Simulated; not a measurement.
# How long does CCSD(T) take for Si2H3S?

Si2H3S has 6 atoms, and is taken here as neutral and with spin multiplicity 2. A run at the CCSD(T)/def2-TZVPP level (168 basis functions) needed 81 s, on 2 threads of an Arm Neoverse V1. Every run below took under five minutes.

Neighbour distances: Si–S 2.27 to 2.28 Å, S–H 1.35 Å, Si–H 1.52 to 1.71 Å. Single points, run with an electronic-structure code. Settings: def2-TZVPP (168 functions); unrestricted. Each one ran with 2 threads of an Arm Neoverse V1.
- PBE-D4: 3.8 s; energy −978.48800 hartree
- r²SCAN-D4: 9.5 s; energy −978.86485 hartree
- B3LYP-D4: 6.0 s; energy −979.01353 hartree
- PBE0-D4: 6.5 s; energy −978.56904 hartree
- ωB97M-V: 20 s; energy −978.87413 hartree
- CCSD(T) (15 frozen orbitals): 81 s; energy −977.56908 hartree, correlation energy −0.46851 hartree

No ratio to PBE-D4 is drawn for the higher levels, because of different settings or searches for a lower state.

The CCSD(T) run was launched with `dft run in.yaml --threads 2 --pin off --events-out ev --progress --plain --max-ram 4352MiB`.

Each time is the wall time of a single run on a host shared with other jobs, which makes it rough. The program was a development build of December 2026, and later builds may differ in speed. Unless noted, its times include a search for a lower state from other starts. The results hold for the settings shown, and need not be converged.
